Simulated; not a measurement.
# The cost of calculations on ScB63N64

The system is a supercell of composition ScB63N64. A run at the HSE06 level (128 atoms, 1×1×1 shifted k mesh) needed 20 s, on one NVIDIA H100 GPU and 4 threads of an AMD EPYC 7R13 (Zen 3), building on an earlier run. Every run below took under a minute.

Cell: 128 atoms, edges of 10.251 Å, angles of 60°, 5.95 Å³ per atom. Single points with forces, run with an electronic-structure code. Settings: no spin polarisation. Each one ran with one NVIDIA H100 GPU and 4 threads of an AMD EPYC 7R13 (Zen 3).
- PBE (plane waves to 420 eV with PAW (an earlier set); 2×2×2 shifted mesh; started from an earlier run; also populations and analysis of states): 11 s; gap 4.69 eV, largest force 0.253 eV/Å
- r²SCAN (plane waves to 500 eV with PAW (an earlier set); 1×1×1 shifted mesh): 5.9 s; gap 5.21 eV, largest force 0.105 eV/Å
- HSE06 (plane waves to 420 eV with PAW (an earlier set); 1×1×1 shifted mesh; started from an earlier run; also populations and analysis of states): 20 s; gap 6.06 eV, largest force 0.142 eV/Å

No ratio to PBE is drawn for r²SCAN or HSE06, since the runs differ in settings.

Each time is the wall time of a single run on a shared host, where other jobs can slow it. Other jobs may have used the GPU too. The times of the program are those of a development build of December 2026. Gaps lie between the cell's highest filled and lowest empty level on the k mesh. The 1×1×1 mesh is coarse, and a denser one would cost more. The results hold for the settings shown, and need not be converged.
